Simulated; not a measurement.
# Timings for C4H7NSi2: r²SCAN, CCSD(T) and more

C4H7NSi2 (SMILES C#C[SiH]1C=C[SiH2]N1) has 14 atoms, and is taken here as neutral and with spin multiplicity 1. A run at the CCSD(T)/def2-SVP level (141 basis functions) finished in 5.4 s, on 4 threads of an AMD EPYC 9R45 (Zen 5).

Neighbour distances include: Si–N 1.74 to 1.75 Å, Si–C 1.84 to 1.88 Å, C–C 1.22 to 1.35 Å, Si–H 1.49 to 1.50 Å. Single points, computed with an electronic-structure code. Each one ran with 4 threads of an AMD EPYC 9R45 (Zen 5).
- PBE0 (def2-SVPD, 204 functions; also forces): 1.9 s; energy −789.52803 hartree, HOMO–LUMO gap 6.59 eV, dipole 0.41 D
- MP2 (def2-TZVPP, 337 functions; 15 frozen orbitals): 3.6 s; energy −789.01983 hartree, correlation energy −1.05255 hartree
- CCSD(T) (def2-SVP, 141 functions; 15 frozen orbitals): 5.4 s; energy −788.46872 hartree, correlation energy −0.95258 hartree

No ratio to PBE0/def2-SVPD is drawn for MP2/def2-TZVPP or CCSD(T)/def2-SVP, since the runs differ in settings.

Another geometry was used too. Neighbour distances include: Si–N 1.73 to 1.74 Å, Si–C 1.86 to 1.88 Å, C–C 1.20 to 1.33 Å, Si–H 1.47 Å. Single point, run with an electronic-structure code. Settings: def2-SVP (141 functions); no search from other starts. r²SCAN-D4 took 0.64 s on 4 threads of an AMD EPYC 9R45 (Zen 5). Result: energy −789.83031 hartree.

The CCSD(T)/def2-SVP run was launched with `dft run input.yaml --threads 4 --pin off --max-ram 7830MiB --events-out events.jsonl --progress --plain --runs-dir runs`.

Each time is the wall time of a single run on a host shared with other jobs, which makes it rough. The program was a development build of December 2026, and later builds may differ in speed. Unless noted, its times include a search for a lower state from other starts. The results hold for the settings shown, and need not be converged.
